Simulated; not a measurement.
# The cost of calculations on Sr3Sn2O7

The system is a periodic cell of composition Sr3Sn2O7. A run at the HSE06 level (24 atoms, 2×2×2 k mesh) took 4.6 min, on 6 threads of an Arm Neoverse V1. Every run below took under five minutes.

Cell: 24 atoms, space group Cmcm, edges of 10.670, 10.670 and 5.721 Å, angles of 90°, 90° and 31.5°, 14.19 Å³ per atom. Single points with forces, stress, DOS, Bader charges, populations and fields on a grid, run with an electronic-structure code. Settings: no spin polarisation. Each run used 6 threads of an Arm Neoverse V1.
- r²SCAN (plane waves to 500 eV with PAW (an earlier set); 4×4×4 mesh; also bands on a path): 2.4 min; gap 3.16 eV, pressure 0.0 GPa, largest force 0.008 eV/Å
- HSE06 (plane waves to 420 eV with PAW (an earlier set); 2×2×2 mesh; also bands on a path): 4.6 min; gap 4.10 eV, pressure −0.6 GPa, largest force 0.110 eV/Å
- PBE0 (plane waves to 420 eV with PAW (an earlier set); 2×2×2 mesh): 2.0 min; gap 4.84 eV, pressure −0.7 GPa, largest force 0.112 eV/Å

No ratio to r²SCAN is drawn for HSE06 or PBE0, since the runs differ in settings.

Starting cell: 24 atoms, space group Cmcm, edges of 10.734, 10.734 and 5.710 Å, angles of 90°, 90° and 31°, 14.12 Å³ per atom. Relaxation of cell and atoms, computed with an electronic-structure code. Settings: plane waves to 500 eV with PAW (an earlier set); a 4×4×4 k mesh; no spin polarisation. r²SCAN took 4.0 min on 6 threads of an Arm Neoverse V1. Result: relaxed volume 14.19 Å³/atom, gap 3.16 eV.

The HSE06 run was launched with `dft run input.yaml --threads 6 --pin off --max-ram 14336MiB --backend cpu --events-out ev --progress --plain --runs-dir out`.

Times are wall-clock times, each measured once on a host shared with other jobs, which makes it rough. The times of the program are those of a development build of December 2026. Gaps are read on the k mesh, which can miss the band edges. The results hold for the settings shown, and need not be converged.
